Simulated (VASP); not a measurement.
# The cost of calculations on Mg6Zn4O10

The system is an interface cell of composition Mg6Zn4O10. A run at the HSE06 level (20 atoms, 4×4×1 k mesh) needed 37 min in VASP, on one NVIDIA H100 GPU and 4 MPI ranks on an AMD EPYC 7R13 (Zen 3).

Cell: 20 atoms, edges of 2.980, 2.980 and 21.284 Å, angles of 90°. Single points with forces and stress, run with VASP 6.6.1. Settings: plane waves to 520 eV with PAW (Mg, O, Zn); no spin polarisation.

| Method | k mesh | Gap (eV) | Largest force (eV/Å) | Wall time | Hardware | Notes |
| --- | --- | --- | --- | --- | --- | --- |
| PBEsol | 6×6×1 | 1.66 | 0.042 | 3.5 min | 1 MPI rank, Intel Xeon |  |
| HSE06 | 4×4×1 | 3.48 | 0.096 | 37 min | 1 × NVIDIA H100 + 4 MPI ranks, AMD EPYC 7R13 (Zen 3) | PRECFOCK = Fast; also fields on a grid |

No ratio is drawn from the two times, since the runs differ in hardware and settings. The time of HSE06 includes a first step with PBE, which took 48 s. A busy host probably lengthened the run of HSE06.

Each step of the HSE06 run was launched with `mpirun -np 4 vasp_std > vasp.out`.

Each time is the wall time of a single run on a host shared with other jobs, which makes it rough. Other jobs may have used the GPU too. Gaps lie between the cell's highest filled and lowest empty level on the k mesh. The results hold for the settings shown, and need not be converged.
